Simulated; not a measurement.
# Nb2CuTe4 at 3 levels of theory: results, times and hardware

The system is a crystal of composition Nb2CuTe4. A relaxation of cell and atoms at the r²SCAN level (7 atoms, 6×10×6 k mesh) needed 18 min, on 2 threads of an Arm Neoverse V2.

Starting cell: 7 atoms, space group Pm, edges of 6.768, 3.684 and 7.343 Å, angles of 90°, 107.3° and 90°, 24.97 Å³ per atom. Relaxations of cell and atoms, run with an electronic-structure code. Settings: a 6×10×6 k mesh; no spin polarisation.

| Method | Basis | Relaxed volume (Å³/atom) | Gap (eV) | Wall time | Hardware |
| --- | --- | --- | --- | --- | --- |
| PBE | PAW, 420 eV | 25.03 | none | 20 min | 1 thread, Arm Neoverse V1 |
| PBEsol | PAW, 420 eV | 23.70 | none | 6.0 min | 4 threads, Arm Neoverse V1 |
| r²SCAN | PAW, 500 eV | 24.96 | none | 18 min | 2 threads, Arm Neoverse V2 |

No ratio to PBE is drawn for r²SCAN, since the runs differ in hardware and settings.

The r²SCAN run was launched with `dft run input.yaml --threads 2 --pin off --max-ram 5120MiB --backend cpu --events-out ev --progress --plain --runs-dir out`.

Times are wall-clock times, each measured once on a host shared with other jobs, which makes it rough. The times of the program are those of a development build of December 2026. Results belong to these settings; their convergence is not shown here.
